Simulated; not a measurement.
# AlSi95C96: results and run times by method

The system is a supercell of composition AlSi95C96 with a charge of −1 per cell. A run at the HSE06 level (192 atoms, 1×1×1 shifted k mesh) needed 2.0 min, on one NVIDIA GB300 GPU and 8 threads of an Arm Neoverse V2. Every run below took under five minutes.

Cell: 192 atoms, edges of 12.312, 15.994 and 10.076 Å, angles of 90°, 10.33 Å³ per atom. Single point with forces, populations and analysis of states, computed with an electronic-structure code. Settings: plane waves to 420 eV with PAW; a 1×1×1 shifted k mesh; no spin polarisation; symmetry off. HSE06 took 2.0 min on one NVIDIA GB300 GPU and 8 threads of an Arm Neoverse V2. Result: gap 3.51 eV, largest force 0.035 eV/Å.

Starting cell: 192 atoms, edges of 12.312, 15.994 and 10.076 Å, angles of 90°, 10.33 Å³ per atom. Its atoms' positions may differ from those above. Relaxation of the atoms, computed with an electronic-structure code. Further output: populations. Settings: plane waves to 420 eV with PAW; a 1×1×1 shifted k mesh; no spin polarisation; symmetry off. PBEsol took 19 s on one NVIDIA GB300 GPU and 8 threads of an Arm Neoverse V2. Result: gap 2.46 eV.

The HSE06 run was launched with `dft run in.yaml --threads 8 --pin off --max-ram 118750MiB --runs-dir r --events-out ev --progress --plain --backend cuda --devices 0,`.

Times are wall-clock times, each measured once on a shared host, where other jobs can slow it. Other jobs may have used the GPU too. The program was a development build of December 2026, and later builds may differ in speed. Gaps lie between the cell's highest filled and lowest empty level on the k mesh. Results belong to these settings; their convergence is not shown here.
